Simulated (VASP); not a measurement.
# What revPBE and r²SCAN cost for YPb3

The system is a periodic cell of composition YPb3. A run at the r²SCAN level (8 atoms, 3×4×3 shifted k mesh) needed 14 min in VASP, with 1 MPI rank on an AMD EPYC (Zen 5).

Cell: 8 atoms, space group P1, edges of 6.869, 4.835 and 6.990 Å, angles of 90.5°, 88.9° and 90.5°, 29.01 Å³ per atom. Single points with forces, stress and fields on a grid, run with VASP 6.6.1. Settings: a 3×4×3 shifted k mesh; no spin polarisation.

| Method | Basis | Gap (eV) | Pressure (GPa) | Largest force (eV/Å) | Wall time | Hardware |
| --- | --- | --- | --- | --- | --- | --- |
| revPBE | PAW (Pb_d, Y_sv), 500 eV | none | 6.9 | 2.737 | 5.4 min | 1 MPI rank, Intel Xeon (Emerald Rapids) |
| r²SCAN | PAW (Pb_d, Y_sv), 550 eV | none | 4.7 | 2.622 | 14 min | 1 MPI rank, AMD EPYC (Zen 5) |

No ratio is drawn from the two times, since the runs differ in hardware and settings. The forces show that the atoms are well away from equilibrium. The time of r²SCAN includes a first step with PBE, which took 3.6 min.

Each step of the r²SCAN run was launched with `mpirun -np 1 vasp_std > vasp.out`.

Times are wall-clock times, each measured once on a host shared with other jobs, which makes it rough. Results belong to these settings; their convergence is not shown here.
